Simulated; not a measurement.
# Cs2KLaCl6: results and run times by method

The system is a crystal of composition Cs2KLaCl6. A run at the r²SCAN level (10 atoms, 4×4×4 k mesh) needed 64 s, on 2 threads of an Arm Neoverse N1. Every run below took under five minutes.

Cell: 10 atoms, space group Fm-3m, edges of 8.219 Å, angles of 60°, 39.26 Å³ per atom. Single points with forces, stress, Bader charges and fields on a grid, computed with an electronic-structure code. Settings: plane waves to 500 eV with PAW; a 4×4×4 k mesh; no spin polarisation. Each one ran with 2 threads of an Arm Neoverse N1.

| Method | Gap (eV) | Pressure (GPa) | Largest force (eV/Å) | Wall time |
| --- | --- | --- | --- | --- |
| PBE | 4.76 | 0.0 | 0.005 | 52 s |
| r²SCAN | 5.42 | −0.5 | 0.048 | 64 s |

No cost ratio is given, since the runs differ in settings. The gap is 0.66 eV wider with r²SCAN than with PBE.

The r²SCAN run was launched with `dft run input.yaml --threads 2 --pin off --max-ram 4096MiB --backend cpu --events-out ev --progress --plain --runs-dir out`.

Times are wall-clock times, each measured once on a host shared with other jobs, which makes it rough. The times of the program are those of a development build of December 2026. Gaps are read on the k mesh, which can miss the band edges. Results belong to these settings; their convergence is not shown here.
